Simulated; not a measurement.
# What BLYP and CCSD(T) cost for C2H6BI

C2H6BI (SMILES CB(C)I) has 10 atoms, and is taken here as neutral and with spin multiplicity 1. A run at the CCSD(T)/def2-TZVPP level (227 basis functions) took 2.4 min, on 4 threads of an Arm Neoverse V1.

Neighbour distances: B–I 2.15 Å, B–C 1.55 to 1.56 Å, C–H 1.09 to 1.10 Å. Single points, computed with an electronic-structure code. Settings: core potential. Each run used 4 threads of an Arm Neoverse V1.

| Method | Basis | Energy (hartree) | Correlation energy (hartree) | HOMO–LUMO gap (eV) | Dipole (D) | Wall time | Notes |
| --- | --- | --- | --- | --- | --- | --- | --- |
| BLYP-D4 | def2-TZVPP (227 functions) | −402.35613 | – | 4.00 | – | 1.9 s |  |
| revPBE-D4 | def2-TZVPP (227 functions) | −402.49219 | – | 4.04 | – | 1.8 s |  |
| B97M-V | def2-TZVPP (227 functions) | −402.46464 | – | 4.69 | – | 8.5 s |  |
| r²SCAN-D4 | def2-TZVPP (227 functions) | −402.51285 | – | 4.59 | 1.97 | 4.2 s | also forces |
| HSE06-D4 | def2-TZVPP (227 functions) | −402.33702 | – | 5.28 | – | 2.7 s |  |
| PBE0-D4 | def2-TZVPP (227 functions) | −402.34619 | – | 6.06 | – | 2.4 s |  |
| r²SCAN0-D4 | def2-TZVPP (227 functions) | −402.48242 | – | 6.43 | – | 4.0 s |  |
| B2PLYP | def2-TZVPP (227 functions) | −402.18989 | – | – | – | 4.9 s | 7 frozen orbitals |
| MP2 | def2-QZVPP (433 functions) | −401.81682 | −1.15337 | – | – | 17 s | 7 frozen orbitals |
| RPA@PBE | def2-TZVPP (227 functions) | −402.02419 | −1.40494 | – | – | 5.5 s | 7 frozen orbitals |
| CCSD(T) | def2-TZVPP (227 functions) | −401.64560 | −0.98810 | – | – | 2.4 min | 7 frozen orbitals |

At the same numerical settings on the same kind of machine, B2PLYP/def2-TZVPP took about 2.7 times as long as BLYP-D4/def2-TZVPP, RPA@PBE/def2-TZVPP about 3.0 times and CCSD(T)/def2-TZVPP about 77 times. No ratio to BLYP-D4/def2-TZVPP is drawn for r²SCAN-D4/def2-TZVPP or MP2/def2-QZVPP, since the runs differ in settings.

The CCSD(T)/def2-TZVPP run was launched with `dft run in.yaml --threads 4 --pin off --events-out ev --progress --plain --max-ram 10444MiB`.

Each time is the wall time of a single run on a shared host, where other jobs can slow it. The program was a development build of December 2026, and later builds may differ in speed. Unless noted, its times include a search for a lower state from other starts. Results belong to these settings; their convergence is not shown here.
